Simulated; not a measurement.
# C6H5N3O2W: results and run times by method

C6H5N3O2W has 17 atoms, and is taken here as neutral and with spin multiplicity 1. A run at the CCSD(T)/def2-TZVP level (411 basis functions) took 95 s, on one NVIDIA H100 GPU and 2 threads of an AMD EPYC 7R13 (Zen 3), building on an earlier run.

Neighbour distances include: W–N 1.84 Å, W–C 2.09 to 2.43 Å, N–O 1.17 Å, C–N 1.17 Å. Single points, computed with an electronic-structure code. Settings: core potential.

| Method | Basis | Energy (hartree) | Correlation energy (hartree) | HOMO–LUMO gap (eV) | Dipole (D) | Wall time | Hardware | Notes |
| --- | --- | --- | --- | --- | --- | --- | --- | --- |
| PBE-D4 | def2-TZVP (411 functions) | −613.13916 | – | 1.61 | 6.93 | 2.8 s | 1 × NVIDIA H100 + 2 threads, AMD EPYC 7R13 (Zen 3) | no search from other starts; density fitting; started from an earlier run; also forces |
| r²SCAN-D4 | def2-TZVP (411 functions) | −613.43549 | – | 1.83 | – | 2.8 s | 1 × NVIDIA H100 + 2 threads, AMD EPYC 7R13 (Zen 3) | no search from other starts; density fitting; started from an earlier run |
| PBE0-D3(BJ)-ATM | def2-mTZVP (270 functions) | −612.97959 | – | – | – | 17 s | 2 threads, AMD EPYC 7R13 (Zen 3) |  |
| RPA@PBE | def2-TZVP (411 functions) | −613.18400 | −3.66602 | – | – | 5.0 s | 1 × NVIDIA H100 + 2 threads, AMD EPYC 7R13 (Zen 3) | 11 frozen orbitals; no search from other starts; started from an earlier run |
| CCSD(T) | def2-TZVP (411 functions) | −612.25957 | −2.59245 | – | – | 95 s | 1 × NVIDIA H100 + 2 threads, AMD EPYC 7R13 (Zen 3) | 11 frozen orbitals; no search from other starts; started from an earlier run |

No ratio to PBE-D4/def2-TZVP is drawn for the higher levels, since the runs differ in hardware or settings.

The CCSD(T)/def2-TZVP run was launched with `dft run in.yaml --threads 2 --pin off --events-out ev --progress --plain --max-ram 22528MiB --backend cuda --devices 0, --max-vram 18GiB`.

Times are wall-clock times, each measured once on a shared host, where other jobs can slow it. Other jobs may have used the GPU too. The times of the program are those of a development build of December 2026. Unless noted, its times include a search for a lower state from other starts. Results belong to these settings; their convergence is not shown here.
